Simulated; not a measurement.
# C3H5F: results and run times by method

C3H5F has 9 atoms, and is taken here with a charge of +1 and with spin multiplicity 2. A run at the CCSD(T)/cc-pVDZ level (81 basis functions) finished in 77 s, on 1 thread of an Arm Neoverse V2. Every run below took under five minutes.

Neighbour distances: C–F 1.37 Å, C–C 1.48 to 1.51 Å, C–H 1.08 Å. Single points, run with an electronic-structure code. Settings: cc-pVDZ (81 functions); unrestricted. Each one ran with 1 thread of an Arm Neoverse V2.

| Method | Energy (hartree) | Correlation energy (hartree) | Wall time | Notes |
| --- | --- | --- | --- | --- |
| PBE | −216.49942 | – | 9.9 s |  |
| revPBE | −216.69176 | – | 10 s |  |
| r²SCAN | −216.63816 | – | 29 s |  |
| HF | −215.54824 | – | 7.8 s |  |
| B3LYP | −216.74555 | – | 14 s |  |
| PBE0 | −216.51181 | – | 16 s |  |
| ωB97M-V | −216.65401 | – | 2.1 min |  |
| B2PLYP | −216.53431 | – | 22 s | 4 frozen orbitals |
| MP2 | −216.12333 | −0.57510 | 6.9 s | 4 frozen orbitals |
| RPA@PBE | −216.44817 | −0.94090 | 19 s | 4 frozen orbitals |
| CCSD(T) | −216.18282 | −0.63458 | 77 s | 4 frozen orbitals |

No ratio to PBE is drawn for the higher levels, because of different settings or searches for a lower state. MP2 gives 91 % of the correlation energy of CCSD(T). The T1 diagnostic reaches 0.045, so coupled cluster is less dependable here than usual.

The CCSD(T) run was launched with `dft run job.yaml --threads 1 --pin off --max-ram 2610MiB --events-out events.jsonl --progress --plain --runs-dir runs`.

Times are wall-clock times, each measured once on a host shared with other jobs, which makes it rough. The program was a development build of December 2026, and later builds may differ in speed. Unless noted, its times include a search for a lower state from other starts. The results hold for the settings shown, and need not be converged.
